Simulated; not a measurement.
# The cost of calculations on Al3Si7

Al3Si7 has 10 atoms, and is taken here as neutral and with spin multiplicity 2. A run at the PBE0-D4/def2-SVP level (180 basis functions) needed 32 s, on 4 threads of an Arm Neoverse V1.

Neighbour distances: Si–Si 2.38 to 2.72 Å, Al–Si 2.42 to 2.82 Å, Al–Al 2.74 to 3.00 Å. Single points, computed with an electronic-structure code. Settings: def2-SVP (180 functions); unrestricted; no search from other starts. Hardware for each run: 4 threads of an Arm Neoverse V1.

| Method | Energy (hartree) | Wall time | Notes |
| --- | --- | --- | --- |
| PBE-D4 | −2751.52662 | 13 s | started from an earlier run |
| PBE0-D4 | −2751.73811 | 32 s |  |
| r²SCAN0-D4 | −2752.58249 | 2.0 min | started from an earlier run |

No ratio to PBE-D4 is drawn for PBE0-D4 or r²SCAN0-D4, because of different settings or a start from an earlier run.

The PBE0-D4 run was launched with `dft run in.yaml --threads 4 --pin off --events-out ev --progress --plain --max-ram 6963MiB`.

Each time is the wall time of a single run on a host shared with other jobs, which makes it rough. The times of the program are those of a development build of December 2026. Results belong to these settings; their convergence is not shown here.
